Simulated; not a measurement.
# MgAl at 9 levels of theory: results, times and hardware

MgAl has 2 atoms, and is taken here with a charge of +1 and with spin multiplicity 3, which need not be its ground state. A run at the B2PLYP/def2-QZVPP level (133 basis functions) needed 24 s, on 1 thread of an Arm Neoverse V2.

Neighbour distances: Mg–Al 2.70 Å. Single points, computed with an electronic-structure code. Settings: def2-QZVPP (133 functions); unrestricted. Hardware for each run: 1 thread of an Arm Neoverse V2.

| Method | Energy (hartree) | Wall time | Notes |
| --- | --- | --- | --- |
| BLYP | −442.21928 | 14 s |  |
| PBE | −441.94446 | 11 s |  |
| B97M-V | −442.09446 | 33 s |  |
| r²SCAN | −442.14597 | 28 s |  |
| HF | −441.27114 | 14 s |  |
| B3LYP | −442.23963 | 17 s |  |
| PBE0 | −441.98188 | 16 s |  |
| ωB97M-V | −442.16573 | 33 s |  |
| B2PLYP | −441.96755 | 24 s | 10 frozen orbitals |

No ratio to PBE is drawn for the higher levels, because of searches for a lower state.

The B2PLYP run was launched with `dft run in.yaml --threads 1 --pin off --events-out ev --progress --plain --max-ram 2393MiB`.

Times are wall-clock times, each measured once on a shared host, where other jobs can slow it. The program was a development build of December 2026, and later builds may differ in speed. Unless noted, its times include a search for a lower state from other starts. Results belong to these settings; their convergence is not shown here.
